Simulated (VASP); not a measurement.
# How long does r²SCAN take for ScAl2N3?

The system is a crystal of composition ScAl2N3. A run at the r²SCAN level (6 atoms, 12×12×12 k mesh) needed 42 min in VASP, with 1 MPI rank on an Intel Xeon (Emerald Rapids).

Cell: 6 atoms, space group Immm, edges of 5.174 Å, angles of 146.6°, 130.6° and 61°, 9.56 Å³ per atom. Single points with forces and stress, run with VASP 6.6.1. Settings: a 12×12×12 k mesh; no spin polarisation.
- PBE (plane waves to 600 eV with PAW (Al, N, Sc_sv)): 11 min with 1 MPI rank on an AMD EPYC (Zen 5); gap 1.37 eV, pressure 0.3 GPa, largest force 0.068 eV/Å
- r²SCAN (plane waves to 660 eV with PAW (Al, N, Sc_sv); also fields on a grid): 42 min with 1 MPI rank on an Intel Xeon (Emerald Rapids); gap 1.83 eV, pressure −3.9 GPa, largest force 0.161 eV/Å

No cost ratio is given, since the runs differ in hardware and settings. The time of r²SCAN includes a first step with PBE, which took 12 min.

Each step of the r²SCAN run was launched with `mpirun -np 1 vasp_std > vasp.out`.

Each time is the wall time of a single run on a shared host, where other jobs can slow it. Gaps are read on the k mesh, which can miss the band edges. Results belong to these settings; their convergence is not shown here.
